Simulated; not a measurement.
# The cost of calculations on In20As20Cl2

The system is a slab of composition In20As20Cl2. A run at the HSE06-D3(BJ) level (42 atoms, 2×2×1 k mesh) finished in 2.3 min, on one NVIDIA H100 GPU and 2 threads of an AMD EPYC 7R13 (Zen 3). Every run below took under five minutes.

Cell: 42 atoms, edges of 8.567, 12.116 and 24.067 Å, angles of 90°. Single points, computed with an electronic-structure code. Settings: a 2×2×1 k mesh; no spin polarisation.
- PBE (plane waves to 420 eV with PAW; also forces): 2.1 min on 4 threads of an Intel Xeon at 2.5 GHz (Skylake/Cascade Lake); gap 0.30 eV, largest force 1.285 eV/Å
- RPBE (plane waves to 420 eV with PAW; also forces): 2.2 min on 4 threads of an Intel Xeon at 2.5 GHz (Skylake/Cascade Lake); gap 0.37 eV, largest force 1.424 eV/Å
- r²SCAN (plane waves to 500 eV with PAW; also forces): 15 s on one NVIDIA H100 GPU and 2 threads of an AMD EPYC 7R13 (Zen 3); gap 0.54 eV, largest force 1.251 eV/Å
- HSE06-D3(BJ) (plane waves to 420 eV with PAW): 2.3 min on one NVIDIA H100 GPU and 2 threads of an AMD EPYC 7R13 (Zen 3); gap 0.82 eV

No ratio to PBE is drawn for r²SCAN or HSE06-D3(BJ), since the runs differ in hardware and settings. The gap is 0.52 eV wider with HSE06-D3(BJ) than with PBE. The forces show that the atoms are well away from equilibrium.

Each time is the wall time of a single run on a host shared with other jobs, which makes it rough. Other jobs may have used the GPU too. The program was a development build of December 2026, and later builds may differ in speed. Gaps lie between the cell's highest filled and lowest empty level on the k mesh. Results belong to these settings; their convergence is not shown here.
